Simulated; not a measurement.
# The cost of calculations on ZrH3O3Cl

ZrH3O3Cl has 8 atoms, and is taken here as neutral and with spin multiplicity 3, which need not be its ground state. A run at the r²SCAN-D4/def2-SVP level (106 basis functions) needed 6.9 s, on 2 threads of an Arm Neoverse V2. Every run below took under ten seconds.

Neighbour distances: Zr–Cl 2.54 Å, Zr–O 1.85 to 1.90 Å, Zr–H 1.81 Å, O–H 0.96 to 0.97 Å. Single points, computed with an electronic-structure code. Settings: unrestricted. Hardware for each run: 2 threads of an Arm Neoverse V2.

| Method | Basis | Energy (hartree) | Wall time | Notes |
| --- | --- | --- | --- | --- |
| r²SCAN-D4 | def2-SVP (106 functions) | −734.32201 | 6.9 s | no search from other starts; core potential |
| HF | STO-3G (54 functions) | −4181.20838 | 3.3 s |  |

No cost ratio is given, since the runs differ in settings.

The r²SCAN-D4/def2-SVP run was launched with `dft run input.yaml --threads 2 --pin off --max-ram 5220MiB --events-out events.jsonl --progress --plain --runs-dir runs`.

Times are wall-clock times, each measured once on a shared host, where other jobs can slow it. The times of the program are those of a development build of December 2026. Unless noted, its times include a search for a lower state from other starts. The results hold for the settings shown, and need not be converged.
